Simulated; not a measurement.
# CHAlP at 11 levels of theory: results, times and hardware

CHAlP has 4 atoms, and is taken here with a charge of +1 and with spin multiplicity 3, which need not be its ground state. A run at the CCSDT(Q)/cc-pVDZ level (55 basis functions) took 2.4 min, on 1 thread of an Intel Xeon at 2.5 GHz. Every run below took under five minutes.

Neighbour distances: Al–P 2.42 Å, C–P 1.74 Å, Al–C 1.87 Å, C–H 1.08 Å. Single points, computed with an electronic-structure code. Settings: cc-pVDZ (55 functions). Each one ran with 1 thread of an Intel Xeon at 2.5 GHz.

| Method | Energy (hartree) | Correlation energy (hartree) | Wall time | Notes |
| --- | --- | --- | --- | --- |
| PBE | −621.77670 | – | 6.0 s | unrestricted |
| r²SCAN | −622.04258 | – | 13 s | unrestricted |
| HF | −620.78070 | – | 7.0 s | unrestricted |
| B3LYP | −622.15198 | – | 8.5 s | unrestricted |
| PBE0 | −621.82733 | – | 11 s | unrestricted |
| ωB97M-V | −622.06803 | – | 16 s | unrestricted |
| B2PLYP | −621.83049 | – | 8.0 s | 11 frozen orbitals; unrestricted |
| RPA@PBE | −621.20761 | −0.45477 | 10 s | 11 frozen orbitals; unrestricted |
| SC-NEVPT2(10,10) | −621.03233 | – | 31 s | frozen core; restricted open-shell |
| CCSD(T) | −621.07857 | −0.29979 | 40 s | 11 frozen orbitals; unrestricted |
| CCSDT(Q) | −621.08188 | −0.30310 | 2.4 min | 11 frozen orbitals; unrestricted |

No ratio to PBE is drawn for the higher levels, because of different settings or searches for a lower state. Some correlated runs don't start from the lowest Hartree–Fock determinant. ⟨S²⟩ of the unrestricted determinant reaches 2.27, against 2.00 for a pure spin state. CCSDT(Q) lies 3.31 millihartree below CCSD(T). The T1 diagnostic reaches 0.061, so coupled cluster is less dependable here than usual.

The CCSDT(Q) run was launched with `dft run in.yaml --threads 1 --pin off --events-out ev --progress --plain --max-ram 2393MiB`.

Times are wall-clock times, each measured once on a shared host, where other jobs can slow it. The program was a development build of December 2026, and later builds may differ in speed. Unless noted, its times include a search for a lower state from other starts. Results belong to these settings; their convergence is not shown here.
